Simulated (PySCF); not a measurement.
# How long does CAM-B3LYP take for TbHO2?

TbHO2 has 4 atoms, and is taken here as neutral and with spin multiplicity 1. A run at the CAM-B3LYP level (66 basis functions) needed 2.8 s in PySCF, on 2 threads of an Arm Neoverse V1, building on an earlier run. Every run below took under ten seconds.

Neighbour distances: Tb–O 1.84 to 2.07 Å, O–H 0.96 Å. Single points with forces, run with PySCF 2.14.0. Settings: Tb lcecp-1-SVP with ECP54, O def2-SVP, H def2-SVP (66 functions); density fitting; 8 f electrons in the core, outside the multiplicity; started from an earlier run. Each run used 2 threads of an Arm Neoverse V1.
- revPBE: 2.5 s; energy −187.49040 hartree, HOMO–LUMO gap 2.26 eV, dipole 5.58 D
- CAM-B3LYP: 2.8 s; energy −187.40409 hartree, HOMO–LUMO gap 6.13 eV, dipole 6.40 D

No ratio is drawn from the two times, because of a start from an earlier run.

The CAM-B3LYP run was launched with `OMP_NUM_THREADS=2 python run.py`.

Each time is the wall time of a single run on a host shared with other jobs, which makes it rough. Results belong to these settings; their convergence is not shown here.
